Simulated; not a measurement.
# How long does r²SCAN take for AgAlSe2?

The system is a crystal of composition AgAlSe2. A run at the r²SCAN level (4 atoms, 8×8×8 k mesh) finished in 24 s, on 4 threads of an Arm Neoverse N1.

Cell: 4 atoms, space group C2/m, edges of 7.016, 7.016 and 7.040 Å, angles of 30.3°, 30.3° and 29.2°, 19.09 Å³ per atom. Single points with forces, stress and bands on a path, run with an electronic-structure code. Settings: an 8×8×8 k mesh; no spin polarisation. Each run used 4 threads of an Arm Neoverse N1.
- PBE (plane waves to 420 eV with PAW; also fields on a grid): 12 s; gap 0.16 eV, pressure 5.8 GPa, largest force 0.116 eV/Å
- r²SCAN (plane waves to 500 eV with PAW): 24 s; gap 0.58 eV, pressure 4.4 GPa, largest force 0.005 eV/Å

No cost ratio is given, since the runs differ in settings.

The r²SCAN run was launched with `dft run input.yaml --threads 4 --pin off --max-ram 3686MiB --backend cpu --events-out ev --progress --plain --runs-dir out`.

Times are wall-clock times, each measured once on a host shared with other jobs, which makes it rough. The times of the program are those of a development build of December 2026. Gaps are read on the k mesh, which can miss the band edges. The results hold for the settings shown, and need not be converged.
